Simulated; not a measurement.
# The cost of calculations on CH3F2Si

CH3F2Si has 7 atoms, and is taken here with a charge of −1 and with spin multiplicity 1. A run at the CCSD(T)/def2-TZVPPD level (216 basis functions) took 1.7 min, on 2 threads of an Arm Neoverse V2.

Neighbour distances: Si–F 1.63 Å, Si–C 1.68 Å, Si–H 1.48 Å, C–H 1.09 to 1.27 Å. No bond of normal length joins CH3FSi and F, which come within 1.28 Å. Single points, run with an electronic-structure code. Settings: def2-TZVPPD (216 functions). Each one ran with 2 threads of an Arm Neoverse V2.

| Method | Energy (hartree) | Correlation energy (hartree) | HOMO–LUMO gap (eV) | Wall time | Notes |
| --- | --- | --- | --- | --- | --- |
| PBE-D4 | −528.85780 | – | – | 2.5 s |  |
| r²SCAN-D4 | −529.10623 | – | – | 4.6 s |  |
| B3LYP-D4 | −529.27465 | – | – | 3.6 s |  |
| PBE0-D4 | −528.87492 | – | 5.07 | 3.4 s |  |
| ωB97M-V | −529.14301 | – | – | 10 s |  |
| CCSD(T) | −528.40874 | −0.88845 | – | 1.7 min | 8 frozen orbitals |

At the same numerical settings on the same kind of machine, r²SCAN-D4 took about 1.8 times as long as PBE-D4, ωB97M-V about 4.0 times and CCSD(T) about 40 times.

The CCSD(T) run was launched with `dft run in.yaml --threads 2 --pin off --events-out ev --progress --plain --max-ram 4352MiB`.

Each time is the wall time of a single run on a shared host, where other jobs can slow it. The times of the program are those of a development build of December 2026. Unless noted, its times include a search for a lower state from other starts. The results hold for the settings shown, and need not be converged.
